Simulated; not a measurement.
# CH8GaN at 2 levels of theory: results, times and hardware

CH8GaN has 11 atoms, and is taken here as neutral and with spin multiplicity 1. A geometry optimisation at the PBE0/def2-SVP level (100 basis functions) finished in 2.1 min, on 2 threads of an Intel Xeon Platinum 8259CL (Cascade Lake). Every run below took under five minutes.

Neighbour distances at the start: Ga–C 1.98 Å, Ga–H 1.57 to 1.58 Å, N–H 1.02 to 1.04 Å, C–H 1.10 Å. No bond of normal length joins CH5Ga and NH3, which come within 2.13 Å. Geometry optimisation, run with an electronic-structure code. Settings: def2-SVP (100 functions). PBE0 took 2.1 min on 2 threads of an Intel Xeon Platinum 8259CL (Cascade Lake). Result: energy −2021.84235 hartree, dipole 5.10 D.

Neighbour distances at the start: Ga–C 1.98 Å, Ga–H 1.58 to 1.59 Å, N–H 1.03 to 1.04 Å, C–H 1.11 Å. No bond of normal length joins CH5Ga and NH3, which come within 2.09 Å. Geometry optimisation, run with an electronic-structure code. Settings: def2-SVP (100 functions). PBE took 16 s on 2 threads of an Arm Neoverse V1. Result: energy −2021.77859 hartree, dipole 5.09 D.

The PBE0 run was launched with `dft run input.yaml --threads 2 --pin off --max-ram 3072MiB --backend cpu --events-out ev --progress --plain --runs-dir out`.

Times are wall-clock times, each measured once on a host shared with other jobs, which makes it rough. The times of the program are those of a development build of December 2026. Unless noted, its times include a search for a lower state from other starts. Results belong to these settings; their convergence is not shown here.
